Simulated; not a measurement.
# How long does r²SCAN take for TiAl16O24?

The system is a supercell of composition TiAl16O24 with a charge of +3 per cell. A run at the r²SCAN level (41 atoms, 1×1×1 shifted k mesh) took 13 s, on one NVIDIA H100 GPU and 2 threads of an AMD EPYC 7R13 (Zen 3). Every run below took under a minute.

Cell: 41 atoms, edges of 5.181, 10.361 and 10.361 Å, angles of 55.3°, 8.54 Å³ per atom. Single points with forces, computed with an electronic-structure code. Settings: a 1×1×1 shifted k mesh; spin-polarised; total moment held. Each run used one NVIDIA H100 GPU and 2 threads of an AMD EPYC 7R13 (Zen 3).
- LDA (plane waves to 420 eV with PAW (an earlier set)): 9.3 s; gap 0.61 eV, net moment 1.00 μB
- PBE (plane waves to 550 eV with PAW (an earlier set)): 12 s; gap 0.91 eV, largest force 0.012 eV/Å, net moment 1.00 μB
- r²SCAN (plane waves to 500 eV with PAW (an earlier set)): 13 s; gap 1.47 eV, largest force 0.143 eV/Å, net moment 1.00 μB

No ratio to PBE is drawn for r²SCAN, since the runs differ in settings.

Each time is the wall time of a single run on a host shared with other jobs, which makes it rough. Other jobs may have used the GPU too. The program was a development build of December 2026, and later builds may differ in speed. With spin, its times can include a search for a lower state. Gaps lie between the cell's highest filled and lowest empty level on the k mesh. The 1×1×1 mesh is coarse, and a denser one would cost more. Some runs may not have reached the lowest state. The results hold for the settings shown, and need not be converged.
